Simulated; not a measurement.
# Timings for KNdO2: PBE and r²SCAN

The system is a crystal of composition KNdO2. A run at the r²SCAN+U level (4 atoms, 6×6×6 k mesh) took 37 s, on 4 threads of an Arm Neoverse N1. Every run below took under a minute.

Cell: 4 atoms, space group R-3m, edges of 6.575 Å, angles of 32°, 17.71 Å³ per atom. Single point with forces and stress, run with an electronic-structure code. Settings: plane waves to 420 eV with PAW; a 9×9×9 k mesh; spin-polarised. PBE took 17 s on 2 threads of an AMD EPYC 7B13 (Zen 3). Result: gap 0.65 eV, pressure −0.2 GPa, net moment 3.00 μB.

Another cell: 4 atoms, space group R-3m, edges of 6.704 Å, angles of 30.4°, 17.14 Å³ per atom. Single point with forces, stress and populations, run with an electronic-structure code. Settings: plane waves to 500 eV with PAW; a 6×6×6 k mesh; spin-polarised. r²SCAN+U (U = 4 eV on Nd) took 37 s on 4 threads of an Arm Neoverse N1. Result: gap 3.42 eV, pressure 2.2 GPa, net moment 3.00 μB.

The r²SCAN+U run was launched with `dft run input.yaml --threads 4 --pin off --max-ram 6144MiB --backend cpu --events-out ev --progress --plain --runs-dir out`.

Each time is the wall time of a single run on a host shared with other jobs, which makes it rough. The times of the program are those of a development build of December 2026. With spin, its times can include a search for a lower state. Gaps are read on the k mesh, which can miss the band edges. Some runs may not have reached the lowest state. Results belong to these settings; their convergence is not shown here.
